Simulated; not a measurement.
C2H4O: results and run times by method

C2H4O (SMILES [CH2]C[O-]) has 7 atoms, and is taken here with a charge of −1 and with spin multiplicity 2. A run at the CCSD(T)/def2-SVPD level (95 basis functions) finished in 38 s, on 2 threads of an Intel Xeon at 2.5 GHz (Skylake/Cascade Lake). Every run below took under a minute.

Neighbour distances: C–O 1.36 Å, C–C 1.52 Å, C–H 1.10 to 1.13 Å. Single points, run with an electronic-structure code. Settings: unrestricted. Each run used 2 threads of an Intel Xeon at 2.5 GHz (Skylake/Cascade Lake).

Method   Basis                        Energy (hartree)  Correlation energy (hartree)  Wall time  Notes
PBE0     def2-TZVPD (150 functions)   −153.64325        –                             6.3 s      also forces
MP2      def2-TZVPPD (182 functions)  −153.46802        −0.58586                      28 s       3 frozen orbitals
CCSD(T)  def2-SVPD (95 functions)     −153.25185        −0.53890                      38 s       3 frozen orbitals

No ratio to PBE0/def2-TZVPD is drawn for MP2/def2-TZVPPD or CCSD(T)/def2-SVPD, since the runs differ in settings. The highest filled level lies above zero in at least one run, where the extra charge is then held only by the finite basis.

Another geometry was used too. Neighbour distances: C–O 1.34 Å, C–C 1.51 Å, C–H 1.09 to 1.13 Å. Single point, computed with an electronic-structure code. Settings: def2-SVPD (95 functions); unrestricted; no search from other starts. r²SCAN-D4 took 6.1 s on 2 threads of an Intel Xeon at 2.5 GHz (Skylake/Cascade Lake). Result: energy −153.57060 hartree.

The CCSD(T)/def2-SVPD run was launched with:
    dft run input.yaml --threads 2 --pin off --max-ram 4350MiB --events-out events.jsonl --progress --plain --runs-dir runs

Times are wall-clock times, each measured once on a shared host, where other jobs can slow it. The times of the program are those of a development build of December 2026. Unless noted, its times include a search for a lower state from other starts. The results hold for the settings shown, and need not be converged.
